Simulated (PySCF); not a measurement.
C6H6F2S: results and run times by method

C6H6F2S (SMILES FC(F)C1C=CC(=S)C1) has 15 atoms, and is taken here as neutral and with spin multiplicity 1. An NMR calculation at the PBE0/pcSseg-1 level (190 basis functions) took 43 s in PySCF, on 1 thread of an Intel Xeon. Every run below took under a minute.

Neighbour distances: C–S 1.63 Å, C–F 1.35 Å, C–C 1.34 to 1.54 Å, C–H 1.07 to 1.10 Å. NMR calculation, computed with PySCF 2.14.0 (with in-house routines). Settings: pcSseg-1 (190 functions); density fitting. BHandHLYP took 42 s on 1 thread of an Arm Neoverse N1. Result: mean C shielding 49.9 ppm, mean H shielding 26.90 ppm, HOMO–LUMO gap 5.91 eV.

Neighbour distances: C–S 1.63 Å, C–F 1.35 Å, C–C 1.34 to 1.54 Å, C–H 1.07 to 1.10 Å. NMR calculation with field gradients and a triplet excitation, run with PySCF 2.14.0 (with in-house routines). Settings: pcSseg-1 (190 functions); density fitting. PBE0 took 43 s on 1 thread of an Intel Xeon. Result: mean C shielding 50.6 ppm, mean H shielding 26.62 ppm, HOMO–LUMO gap 3.82 eV.

Each time is the wall time of a single run on a shared host, where other jobs can slow it. The results hold for the settings shown, and need not be converged.
